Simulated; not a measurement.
CH4I2OZr at 9 levels of theory: results, times and hardware

CH4I2OZr has 9 atoms, and is taken here with a charge of +1 and with spin multiplicity 2. A run at the CCSD(T)/def2-TZVPP level (274 basis functions) took 48 s, on one NVIDIA H100 GPU and 2 threads of an AMD EPYC 7R13 (Zen 3).

Neighbour distances include: Zr–I 2.72 Å, Zr–O 1.88 Å, Zr–C 2.18 Å, O–H 0.95 Å. Single points, run with an electronic-structure code. Settings: unrestricted; core potential.

Method     Basis                       Energy (hartree)  Correlation energy (hartree)  Wall time  Hardware                                            Notes
PBE-D4     def2-TZVPP (274 functions)  −758.01231        –                             9.0 s      1 × NVIDIA H100 + 2 threads, AMD EPYC 7R13 (Zen 3)
r²SCAN-D4  def2-TZVPP (274 functions)  −758.34550        –                             12 s       1 × NVIDIA H100 + 2 threads, AMD EPYC 7R13 (Zen 3)
HF         def2-SVPD (179 functions)   −754.69572        –                             3.2 min    2 threads, AMD EPYC 7R13 (Zen 3)                    also forces
B3LYP-D4   def2-TZVPP (274 functions)  −758.36531        –                             11 s       1 × NVIDIA H100 + 2 threads, AMD EPYC 7R13 (Zen 3)
PBE0-D4    def2-TZVPP (274 functions)  −758.02772        –                             8.5 s      1 × NVIDIA H100 + 2 threads, AMD EPYC 7R13 (Zen 3)
ωB97M-V    def2-TZVPP (274 functions)  −757.95556        –                             14 s       1 × NVIDIA H100 + 2 threads, AMD EPYC 7R13 (Zen 3)
B2PLYP     def2-TZVPP (274 functions)  −757.63099        –                             9.5 s      1 × NVIDIA H100 + 2 threads, AMD EPYC 7R13 (Zen 3)  10 frozen orbitals
MP2        def2-QZVPP (479 functions)  −757.02581        −2.15313                      22 s       1 × NVIDIA H100 + 2 threads, AMD EPYC 7R13 (Zen 3)  10 frozen orbitals
CCSD(T)    def2-TZVPP (274 functions)  −756.60814        −1.74755                      48 s       1 × NVIDIA H100 + 2 threads, AMD EPYC 7R13 (Zen 3)  10 frozen orbitals

No ratio to PBE-D4/def2-TZVPP is drawn for the higher levels, because of different settings or searches for a lower state.

The CCSD(T)/def2-TZVPP run was launched with:
    dft run in.yaml --threads 2 --pin off --events-out ev --progress --plain --max-ram 22528MiB --backend cuda --devices 0, --max-vram 18GiB

Times are wall-clock times, each measured once on a host shared with other jobs, which makes it rough. Other jobs may have used the GPU too. The times of the program are those of a development build of December 2026. Unless noted, its times include a search for a lower state from other starts. The results hold for the settings shown, and need not be converged.
